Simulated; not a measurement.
# How long does RPA@PBE take for Al8As7H22?

Al8As7H22 has 37 atoms, and is taken here with a charge of −1 and with spin multiplicity 1. A run at the RPA@PBE/def2-SVP level (478 basis functions) finished in 16 s, on one NVIDIA H100 GPU and 2 threads of an AMD EPYC 7R13 (Zen 3), building on an earlier run. Every run below took under a minute.

Neighbour distances: Al–As 2.47 to 2.56 Å, As–H 1.53 Å, Al–H 1.60 to 1.61 Å. Single points, computed with an electronic-structure code. Each run used one NVIDIA H100 GPU and 2 threads of an AMD EPYC 7R13 (Zen 3).

| Method | Basis | Energy (hartree) | Correlation energy (hartree) | HOMO–LUMO gap (eV) | Wall time | Notes |
| --- | --- | --- | --- | --- | --- | --- |
| BLYP-D4 | def2-TZVP (764 functions) | −17604.72545 | – | 3.90 | 12 s | no search from other starts; density fitting; started from an earlier run |
| revPBE-D4 | def2-TZVP (764 functions) | −17602.78704 | – | 3.91 | 14 s | no search from other starts; density fitting; started from an earlier run |
| B97M-V | def2-TZVP (764 functions) | −17601.02166 | – | 4.22 | 19 s | no search from other starts; density fitting; started from an earlier run |
| r²SCAN-D4 | def2-TZVP (764 functions) | −17604.09287 | – | 4.26 | 26 s | no search from other starts; density fitting; started from an earlier run; also forces |
| HF | STO-3G (220 functions) | −17390.59308 | – | 15.14 | 2.8 s | no search from other starts |
| HSE06-D3(BJ)-ATM | def2-TZVP (764 functions) | −17601.55387 | – | – | 16 s | no search from other starts; density fitting; also forces |
| PBE0-D4 | def2-TZVP (764 functions) | −17601.58968 | – | 5.54 | 13 s | no search from other starts; density fitting; started from an earlier run |
| B2PLYP | def2-SVP (478 functions) | −17598.01177 | – | – | 24 s | 103 frozen orbitals; density fitting; also forces |
| MP2 | def2-SVP (478 functions) | −17587.70210 | −2.26076 | – | 8.0 s | 103 frozen orbitals; no search from other starts; started from an earlier run |
| RPA@PBE | def2-SVP (478 functions) | −17588.91606 | −3.68826 | – | 16 s | 103 frozen orbitals; no search from other starts; started from an earlier run |

No ratio to BLYP-D4/def2-TZVP is drawn for the higher levels, because of different settings or a start from an earlier run.

The RPA@PBE/def2-SVP run was launched with `dft run in.yaml --threads 2 --pin off --events-out ev --progress --plain --max-ram 32768MiB --backend cuda --devices 0, --max-vram 18GiB`.

Times are wall-clock times, each measured once on a shared host, where other jobs can slow it. Other jobs may have used the GPU too. The times of the program are those of a development build of December 2026. Unless noted, its times include a search for a lower state from other starts. The results hold for the settings shown, and need not be converged.
